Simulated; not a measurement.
Al31GeN32: results and run times by method

The system is a supercell of composition Al31GeN32 with a charge of +1 per cell. A run at the HSE06 level (64 atoms, 1×1×1 shifted k mesh) needed 7.7 s, on one NVIDIA GB200 GPU and 8 threads of an Arm Neoverse V2.

Cell: 64 atoms, edges of 8.755 Å, angles of 90°, 10.49 Å³ per atom. Single point with forces, populations and analysis of states, computed with an electronic-structure code. Settings: plane waves to 420 eV with PAW; a 1×1×1 shifted k mesh; no spin polarisation; symmetry off. HSE06 took 7.7 s on one NVIDIA GB200 GPU and 8 threads of an Arm Neoverse V2. Result: gap 5.51 eV, largest force 0.131 eV/Å.

Starting cell: 64 atoms, edges of 8.755 Å, angles of 90°, 10.49 Å³ per atom. Its atoms' positions may differ from those above. Relaxation of the atoms, run with an electronic-structure code. Further output: populations. Settings: plane waves to 420 eV with PAW; a 1×1×1 shifted k mesh; no spin polarisation; symmetry off. PBEsol took 4.6 s on one NVIDIA GB200 GPU and 8 threads of an Arm Neoverse V2. Result: gap 4.10 eV.

The HSE06 run was launched with:
    dft run in.yaml --threads 8 --pin off --max-ram 118750MiB --runs-dir r --events-out ev --progress --plain --backend cuda --devices 0, --max-vram 170GiB

Each time is the wall time of a single run on a host shared with other jobs, which makes it rough. Other jobs may have used the GPU too. The program was a development build of December 2026, and later builds may differ in speed. Gaps lie between the cell's highest filled and lowest empty level on the k mesh. The 1×1×1 mesh is coarse, and a denser one would cost more. Results belong to these settings; their convergence is not shown here.
